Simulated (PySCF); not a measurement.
C5H5N: results and run times by method

C5H5N (SMILES N#CC12CC1C2) has 11 atoms, and is taken here as neutral and with spin multiplicity 1. A TDDFT calculation at the PBE0/def2-SVPD level (160 basis functions) finished in 22 s in PySCF, on 1 thread of an Arm Neoverse V1. Every run below took under a minute.

Neighbour distances: C–N 1.15 Å, C–C 1.39 to 1.51 Å, C–H 1.07 to 1.08 Å. TDDFT calculations with polarisability, computed with PySCF 2.14.0 (with in-house routines). Settings: def2-SVPD (160 functions); density fitting. Each one ran with 1 thread of an Arm Neoverse V1.

Method  Lowest singlet excitation (eV)  HOMO–LUMO gap (eV)  Wall time  Notes
LDA     5.95                            5.58                13 s       3 singlets and 2 triplets
PBE0    6.41                            7.82                22 s       6 singlets and 2 triplets; also fields on a grid

No cost ratio is given, since the runs differ in settings.

Each time is the wall time of a single run on a shared host, where other jobs can slow it. The results hold for the settings shown, and need not be converged.
